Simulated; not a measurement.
# How long does CCSD(T) take for Cu3O3?

Cu3O3 has 6 atoms, and is taken here with a charge of +1 and with spin multiplicity 1. A run at the CCSD(T)/def2-SVP level (135 basis functions) finished in 1.8 min, on 4 threads of an Intel Xeon 6975P-C (Granite Rapids), building on an earlier run. Every run below took under five minutes.

Neighbour distances: Cu–Cu 2.47 to 2.63 Å, Cu–O 1.80 to 1.87 Å. Single points, computed with an electronic-structure code. Settings: no search from other starts. Each run used 4 threads of an Intel Xeon 6975P-C (Granite Rapids).
- PBE-D4 (def2-TZVP, 228 functions; started from an earlier run): 3.3 s; energy −5146.04236 hartree
- PBE0-D4 (def2-TZVP, 228 functions): 19 s; energy −5145.90153 hartree, HOMO–LUMO gap 1.91 eV
- B2PLYP (def2-TZVP, 228 functions; 30 frozen orbitals; started from an earlier run): 14 s; energy −5145.88455 hartree
- CCSD(T) (def2-SVP, 135 functions; 30 frozen orbitals; started from an earlier run): 1.8 min; energy −5141.52680 hartree, correlation energy −1.63307 hartree

No ratio to PBE-D4/def2-TZVP is drawn for PBE0-D4/def2-TZVP, B2PLYP/def2-TZVP or CCSD(T)/def2-SVP, because of different settings or a start from an earlier run. The T1 diagnostic reaches 0.058, so coupled cluster is less dependable here than usual.

The CCSD(T)/def2-SVP run was launched with `dft run in.yaml --threads 4 --pin off --events-out ev --progress --plain --max-ram 4787MiB`.

Each time is the wall time of a single run on a host shared with other jobs, which makes it rough. The program was a development build of December 2026, and later builds may differ in speed. The results hold for the settings shown, and need not be converged.
